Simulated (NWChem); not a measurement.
# How long does B3LYP take for CH4NOSi?

CH4NOSi (SMILES [N]=CO[SiH3]) has 8 atoms, and is taken here as neutral and with spin multiplicity 2. A run at the B3LYP/6-31G* level (72 basis functions) finished in 47 s in NWChem, on 1 thread of an Intel Xeon 6975P-C (Granite Rapids).

Neighbour distances include: Si–O 1.65 Å, C–O 1.32 Å, C–N 1.22 Å, Si–H 1.46 Å. Single points with forces, computed with NWChem 7.3.0. Settings: unrestricted. Each one ran with 1 thread of an Intel Xeon 6975P-C (Granite Rapids).
- HF (3-21G, 48 functions): 4.2 s; energy −455.92881 hartree
- B3LYP (6-31G*, 72 functions; Cartesian functions): 47 s; energy −459.92541 hartree, dipole 2.09 D

No cost ratio is given, since the runs differ in settings.

The B3LYP/6-31G* run was launched with `python run.py`.

Each time is the wall time of a single run on a host shared with other jobs, which makes it rough. The results hold for the settings shown, and need not be converged.
